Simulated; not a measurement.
# The cost of calculations on SnC

The system is a crystal of composition SnC. A run at the r²SCAN level (12 atoms, 12×12×2 k mesh) needed 80 s, on 1 thread of an Arm Neoverse V2.

Cell: 12 atoms, space group P-3m1, edges of 4.259, 4.259 and 17.771 Å, angles of 90°, 90° and 120°, 23.27 Å³ per atom. Single points with forces and stress, run with an electronic-structure code. Settings: no spin polarisation. Each run used 1 thread of an Arm Neoverse V2.

| Method | Basis | k mesh | Gap (eV) | Pressure (GPa) | Largest force (eV/Å) | Wall time |
| --- | --- | --- | --- | --- | --- | --- |
| PBE | PAW, 420 eV | 6×6×2 | none | 0.0 | 0.210 | 13 s |
| r²SCAN | PAW, 500 eV | 12×12×2 | none | −1.6 | 0.141 | 80 s |

No cost ratio is given, since the runs differ in settings.

The r²SCAN run was launched with `dft run input.yaml --threads 1 --pin off --max-ram 2560MiB --backend cpu --events-out ev --progress --plain --runs-dir out`.

Each time is the wall time of a single run on a host shared with other jobs, which makes it rough. The times of the program are those of a development build of December 2026. The results hold for the settings shown, and need not be converged.
